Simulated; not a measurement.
# What PBE and r²SCAN cost for La2NiSi3

The system is a crystal of composition La2NiSi3. A run at the r²SCAN level (6 atoms, 9×9×4 k mesh) took 91 s, on 2 threads of an Arm Neoverse N1. Every run below took under five minutes.

Cell: 6 atoms, space group P-6m2, edges of 4.106, 4.106 and 8.646 Å, angles of 90°, 90° and 120°, 21.04 Å³ per atom. Single points with forces and stress, computed with an electronic-structure code.

| Method | Basis | k mesh | Gap (eV) | Pressure (GPa) | Largest force (eV/Å) | Wall time | Hardware | Notes |
| --- | --- | --- | --- | --- | --- | --- | --- | --- |
| PBE | PAW, 420 eV | 8×8×3 | none | 0.1 | 0.230 | 16 s | 2 threads, Arm Neoverse V1 | spin-polarised |
| r²SCAN | PAW, 500 eV | 9×9×4 | none | 0.0 | 0.125 | 91 s | 2 threads, Arm Neoverse N1 | no spin polarisation; also Bader charges and fields on a grid |

No cost ratio is given, since the runs differ in hardware and settings.

The r²SCAN run was launched with `dft run input.yaml --threads 2 --pin off --max-ram 4096MiB --backend cpu --events-out ev --progress --plain --runs-dir out`.

Times are wall-clock times, each measured once on a shared host, where other jobs can slow it. The program was a development build of December 2026, and later builds may differ in speed. With spin, its times can include a search for a lower state. Some runs may not have reached the lowest state. The results hold for the settings shown, and need not be converged.
